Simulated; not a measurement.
# What BLYP and CCSD(T) cost for ZrH3Se3Cl

ZrH3Se3Cl (SMILES [Cl][Zr]([SeH])([SeH])[SeH]) has 8 atoms, and is taken here as neutral and with spin multiplicity 1. A run at the CCSD(T)/def2-SVP level (160 basis functions) needed 20 s, on 4 threads of an Intel Xeon 6975P-C (Granite Rapids).

Neighbour distances: Zr–Se 2.55 to 2.56 Å, Zr–Cl 2.32 Å, Se–H 1.47 to 1.48 Å. Single points, run with an electronic-structure code. Settings: core potential. Hardware for each run: 4 threads of an Intel Xeon 6975P-C (Granite Rapids).

| Method | Basis | Energy (hartree) | Correlation energy (hartree) | HOMO–LUMO gap (eV) | Dipole (D) | Wall time | Notes |
| --- | --- | --- | --- | --- | --- | --- | --- |
| BLYP-D4 | def2-TZVPP (284 functions) | −7714.06386 | – | 3.04 | – | 2.7 s |  |
| revPBE-D4 | def2-TZVPP (284 functions) | −7713.34988 | – | 3.09 | – | 2.5 s |  |
| B97M-V | def2-TZVPP (284 functions) | −7712.54870 | – | 3.54 | – | 10 s |  |
| r²SCAN-D4 | def2-TZVPP (284 functions) | −7713.93865 | – | 3.47 | 0.97 | 6.0 s | also forces |
| HSE06-D4 | def2-TZVPP (284 functions) | −7712.96270 | – | 4.15 | – | 6.0 s |  |
| PBE0-D4 | def2-TZVPP (284 functions) | −7712.96245 | – | 4.92 | – | 5.5 s |  |
| r²SCAN0-D4 | def2-TZVPP (284 functions) | −7713.87081 | – | 5.19 | – | 7.5 s |  |
| B2PLYP | def2-TZVPP (284 functions) | −7712.61859 | – | – | – | 8.5 s | 32 frozen orbitals |
| MP2 | def2-TZVPP (284 functions) | −7708.93074 | −1.37348 | – | – | 6.0 s | 32 frozen orbitals |
| RPA@PBE | def2-TZVPP (284 functions) | −7709.54609 | −2.08758 | – | – | 6.5 s | 32 frozen orbitals |
| CCSD(T) | def2-SVP (160 functions) | −7707.64819 | −1.15557 | – | – | 20 s | 32 frozen orbitals |

On like hardware and at like settings, B2PLYP/def2-TZVPP took about 3.2 times as long as BLYP-D4/def2-TZVPP, MP2/def2-TZVPP about 2.3 times and RPA@PBE/def2-TZVPP about 2.4 times. No ratio to BLYP-D4/def2-TZVPP is drawn for r²SCAN-D4/def2-TZVPP or CCSD(T)/def2-SVP, since the runs differ in settings.

The CCSD(T)/def2-SVP run was launched with `dft run in.yaml --threads 4 --pin off --events-out ev --progress --plain --max-ram 11315MiB`.

Times are wall-clock times, each measured once on a shared host, where other jobs can slow it. The times of the program are those of a development build of December 2026. Unless noted, its times include a search for a lower state from other starts. Results belong to these settings; their convergence is not shown here.
